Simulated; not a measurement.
# How long does r²SCAN take for VP2N3?

The system is a crystal of composition VP2N3. A run at the r²SCAN level (6 atoms, 8×14×6 k mesh) took 2.4 min, on 1 thread of an Arm Neoverse V2. Every run below took under five minutes.

Starting cell: 6 atoms, space group Pm, edges of 4.789, 2.738 and 7.299 Å, angles of 90°, 108.2° and 90°, 15.16 Å³ per atom. Relaxation of cell and atoms, computed with an electronic-structure code. Settings: plane waves to 420 eV with PAW; an 8×16×6 k mesh; no spin polarisation. PBE took 4.8 min on 3 threads of an Arm Neoverse V2. Result: relaxed volume 15.20 Å³/atom, gap 0.02 eV.

The cell is the same as at the start above. Single point with forces and stress, computed with an electronic-structure code. Settings: plane waves to 500 eV with PAW; an 8×14×6 k mesh; no spin polarisation. r²SCAN took 2.4 min on 1 thread of an Arm Neoverse V2. Result: gap 0.10 eV, pressure −3.3 GPa, largest force 0.514 eV/Å.

The forces show that the atoms are well away from equilibrium.

The r²SCAN run was launched with `dft run input.yaml --threads 1 --pin off --max-ram 2560MiB --backend cpu --events-out ev --progress --plain --runs-dir out`.

Each time is the wall time of a single run on a shared host, where other jobs can slow it. The program was a development build of December 2026, and later builds may differ in speed. Gaps are read on the k mesh, which can miss the band edges. Results belong to these settings; their convergence is not shown here.
